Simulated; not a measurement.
# CH6BClGe: results and run times by method

CH6BClGe (SMILES [CH3][GeH2][BH]Cl) has 10 atoms, and is taken here as neutral and with spin multiplicity 1. A run at the r²SCAN-D4/def2-SVP level (108 basis functions) took 4.2 s, on 1 thread of an Arm Neoverse V1.

Neighbour distances include: Ge–C 1.98 Å, B–Ge 2.03 Å, B–Cl 1.68 Å, Ge–H 1.50 to 1.51 Å. Single points, computed with an electronic-structure code. Hardware for each run: 1 thread of an Arm Neoverse V1.

| Method | Basis | Energy (hartree) | Wall time | Notes |
| --- | --- | --- | --- | --- |
| r²SCAN-D4 | def2-SVP (108 functions) | −2603.24866 | 4.2 s | no search from other starts |
| HF | STO-3G (43 functions) | −2571.65784 | 0.51 s |  |

No ratio is drawn from the two times, since the runs differ in settings.

The r²SCAN-D4/def2-SVP run was launched with `dft run input.yaml --threads 1 --pin off --max-ram 2610MiB --events-out events.jsonl --progress --plain --runs-dir runs`.

Each time is the wall time of a single run on a host shared with other jobs, which makes it rough. The times of the program are those of a development build of December 2026. Unless noted, its times include a search for a lower state from other starts. Results belong to these settings; their convergence is not shown here.
